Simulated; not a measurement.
Timings for HfSi2As4: PBE and r²SCAN

The system is a slab of composition HfSi2As4. A run at the r²SCAN level (7 atoms, 12×12×1 k mesh) took 25 s, on 4 threads of an Arm Neoverse V2. Every run below took under five minutes.

Cell: 7 atoms, edges of 3.764, 3.764 and 43.574 Å, angles of 90°, 90° and 120°. Single points with forces, stress, bands on a path and fields on a grid, computed with an electronic-structure code. Settings: a 12×12×1 k mesh; no spin polarisation. Hardware for each run: 4 threads of an Arm Neoverse V2.

Method  Basis        Gap (eV)  Largest force (eV/Å)  Wall time
PBE     PAW, 420 eV  none      0.277                 17 s
r²SCAN  PAW, 500 eV  none      0.003                 25 s

No cost ratio is given, since the runs differ in settings.

Another structure of this composition, at the start: 7 atoms, edges of 3.777, 3.777 and 42.246 Å, angles of 90°, 90° and 120°. Relaxation of the atoms and part of the cell, computed with an electronic-structure code. Settings: plane waves to 500 eV with PAW; a 12×12×1 k mesh; no spin polarisation. r²SCAN took 83 s on 4 threads of an Arm Neoverse V2. Result: no gap.

The r²SCAN (single point) run was launched with:
    dft run input.yaml --threads 4 --pin off --max-ram 5529MiB --backend cpu --events-out ev --progress --plain --runs-dir out

Times are wall-clock times, each measured once on a shared host, where other jobs can slow it. The times of the program are those of a development build of December 2026. Results belong to these settings; their convergence is not shown here.
